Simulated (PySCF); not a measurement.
# How long does TPSSh take for C2O4Pb?

C2O4Pb has 7 atoms, and is taken here as neutral and with spin multiplicity 1. A run at the TPSSh level (110 basis functions) took 8.0 s in PySCF, on 2 threads of an Arm Neoverse V1, building on an earlier run.

Neighbour distances: Pb–O 2.15 Å, C–O 1.20 to 1.33 Å, C–C 1.57 Å. Single points with forces, run with PySCF 2.14.0. Settings: Pb def2-SVP with ECP60, O def2-SVP, C def2-SVP (110 functions); density fitting; started from an earlier run. Hardware for each run: 2 threads of an Arm Neoverse V1.

| Method | Energy (hartree) | HOMO–LUMO gap (eV) | Dipole (D) | Wall time |
| --- | --- | --- | --- | --- |
| HF | −566.76846 | 10.17 | 11.13 | 2.7 s |
| TPSSh | −569.69229 | 2.39 | 9.23 | 8.0 s |

No cost ratio is given, because of a start from an earlier run.

The TPSSh run was launched with `OMP_NUM_THREADS=2 python run.py`.

Each time is the wall time of a single run on a shared host, where other jobs can slow it. Results belong to these settings; their convergence is not shown here.
